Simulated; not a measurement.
# The cost of calculations on Pb2Se3

Pb2Se3 has 5 atoms, and is taken here as neutral and with spin multiplicity 1. A run at the CCSD(T)/def2-SVP level (148 basis functions) needed 73 s, on 4 threads of an Arm Neoverse V1, building on an earlier run.

Neighbour distances: Pb–Se 2.46 to 2.73 Å. Single points, computed with an electronic-structure code. Settings: no search from other starts; core potential; started from an earlier run. Hardware for each run: 4 threads of an Arm Neoverse V1.

| Method | Basis | Energy (hartree) | Correlation energy (hartree) | HOMO–LUMO gap (eV) | Dipole (D) | Wall time | Notes |
| --- | --- | --- | --- | --- | --- | --- | --- |
| PBE-D4 | def2-TZVP (244 functions) | −7589.58889 | – | 1.27 | 5.68 | 6.0 s | also forces |
| revPBE-D4 | def2-TZVP (244 functions) | −7590.16836 | – | 1.28 | – | 3.7 s |  |
| B97M-V | def2-TZVP (244 functions) | −7589.25529 | – | 1.70 | – | 20 s |  |
| r²SCAN-D4 | def2-TZVP (244 functions) | −7590.73491 | – | 1.50 | – | 12 s |  |
| PBE0-D4 | def2-TZVP (244 functions) | −7589.73852 | – | 2.90 | – | 13 s |  |
| r²SCAN0-D4 | def2-TZVP (244 functions) | −7590.58478 | – | 3.04 | – | 19 s |  |
| MP2 | def2-TZVP (244 functions) | −7584.93849 | −1.58755 | – | – | 12 s | 35 frozen orbitals |
| CCSD(T) | def2-SVP (148 functions) | −7583.36653 | −0.92499 | – | – | 73 s | 35 frozen orbitals |

No ratio to PBE-D4/def2-TZVP is drawn for the higher levels, since the runs differ in settings.

The CCSD(T)/def2-SVP run was launched with `dft run in.yaml --threads 4 --pin off --events-out ev --progress --plain --max-ram 4787MiB`.

Each time is the wall time of a single run on a host shared with other jobs, which makes it rough. The program was a development build of December 2026, and later builds may differ in speed. The results hold for the settings shown, and need not be converged.
